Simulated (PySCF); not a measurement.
# Timings for C5H8FN: LC-ωPBE and PBE0

C5H8FN (SMILES [H]N=C1CCCC1F) has 15 atoms, and is taken here as neutral and with spin multiplicity 1. An NMR calculation at the PBE0/pcSseg-1 level (159 basis functions) finished in 20 s in PySCF, on 1 thread of an Arm Neoverse V2. Every run below took under five minutes.

Neighbour distances include: C–F 1.38 Å, C–N 1.25 Å, C–C 1.50 to 1.53 Å, N–H 1.02 Å. NMR calculations, run with PySCF 2.14.0 (with in-house routines). Settings: density fitting. Hardware for each run: 1 thread of an Arm Neoverse V2.

| Method | Basis | Mean C shielding (ppm) | Mean H shielding (ppm) | HOMO–LUMO gap (eV) | Wall time | Notes |
| --- | --- | --- | --- | --- | --- | --- |
| LC-ωPBE | Sadlej pVTZ (240 functions) | 126.5 | 28.31 | 10.90 | 63 s |  |
| PBE0 | pcSseg-1 (159 functions) | 112.0 | 28.09 | 6.85 | 20 s | also field gradients and fields on a grid |

No ratio is drawn from the two times, since the runs differ in settings.

Times are wall-clock times, each measured once on a shared host, where other jobs can slow it. Results belong to these settings; their convergence is not shown here.
